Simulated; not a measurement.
# C2H6MoO2: results and run times by method

C2H6MoO2 has 11 atoms, and is taken here with a charge of −1 and with spin multiplicity 2. A run at the PBE0-D4/def2-TZVPD level (248 basis functions) needed 8.5 s, on 4 threads of an Arm Neoverse V2, building on an earlier run. Every run below took under a minute.

Neighbour distances: Mo–O 1.69 Å, Mo–C 2.10 Å, C–H 1.10 to 1.11 Å. Single points, computed with an electronic-structure code. Settings: def2-TZVPD (248 functions); unrestricted; no search from other starts; core potential; started from an earlier run. Hardware for each run: 4 threads of an Arm Neoverse V2.

| Method | Energy (hartree) | Wall time |
| --- | --- | --- |
| PBE-D4 | −298.49089 | 6.0 s |
| r²SCAN-D4 | −298.63126 | 11 s |
| PBE0-D4 | −298.43355 | 8.5 s |

No ratio to PBE-D4 is drawn for r²SCAN-D4 or PBE0-D4, because of a start from an earlier run. The highest filled level lies above zero in at least one run, where the extra charge is then held only by the finite basis.

The PBE0-D4 run was launched with `dft run in.yaml --threads 4 --pin off --events-out ev --progress --plain --max-ram 3916MiB`.

Times are wall-clock times, each measured once on a shared host, where other jobs can slow it. The program was a development build of December 2026, and later builds may differ in speed. The results hold for the settings shown, and need not be converged.
